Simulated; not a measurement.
CH4OSSi: results and run times by method

CH4OSSi has 8 atoms, and is taken here with a charge of +1 and with spin multiplicity 2. A run at the B3LYP5/STO-3G level (32 basis functions) finished in 4.0 s, on 2 threads of an Arm Neoverse V1. Every run below took under ten seconds.

Neighbour distances include: C–S 1.79 Å, Si–C 1.93 Å, C–O 1.20 Å, S–H 1.35 Å. Single points, run with an electronic-structure code. Settings: unrestricted. Hardware for each run: 2 threads of an Arm Neoverse V1.

Method  Basis                  Energy (hartree)  Wall time  Notes
BLYP    6-31G* (72 functions)  −802.99428        4.3 s
B3LYP5  STO-3G (32 functions)  −793.69603        4.0 s      also forces

No cost ratio is given, since the runs differ in settings.

The B3LYP5/STO-3G run was launched with:
    dft run in.yaml --threads 2 --pin off --events-out ev --progress --plain --max-ram 4352MiB

Each time is the wall time of a single run on a host shared with other jobs, which makes it rough. The times of the program are those of a development build of December 2026. Unless noted, its times include a search for a lower state from other starts. Results belong to these settings; their convergence is not shown here.
